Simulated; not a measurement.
# Timings for UB2O6: PBE and r²SCAN

The system is a crystal of composition UB2O6. A run at the r²SCAN level (9 atoms, 5×5×4 k mesh) needed 15 s, on 1 thread of an AMD EPYC 9R45 (Zen 5). Every run below took under a minute.

Cell: 9 atoms, space group C2, edges of 5.634, 5.634 and 5.625 Å, angles of 71.7°, 71.7° and 43.6°, 12.88 Å³ per atom. Single points with forces and stress, computed with an electronic-structure code. Settings: a 5×5×4 k mesh; no spin polarisation.

| Method | Basis | Gap (eV) | Pressure (GPa) | Largest force (eV/Å) | Wall time | Hardware |
| --- | --- | --- | --- | --- | --- | --- |
| PBE | PAW, 420 eV | 2.49 | 5.9 | 1.012 | 13 s | 1 thread, Arm Neoverse V2 |
| r²SCAN | PAW, 500 eV | 2.84 | 1.7 | 0.649 | 15 s | 1 thread, AMD EPYC 9R45 (Zen 5) |

No ratio is drawn from the two times, since the runs differ in hardware and settings. The forces show that the atoms are well away from equilibrium.

The r²SCAN run was launched with `dft run input.yaml --threads 1 --pin off --max-ram 2560MiB --backend cpu --events-out ev --progress --plain --runs-dir out`.

Each time is the wall time of a single run on a host shared with other jobs, which makes it rough. The times of the program are those of a development build of December 2026. Gaps are read on the k mesh, which can miss the band edges. The results hold for the settings shown, and need not be converged.
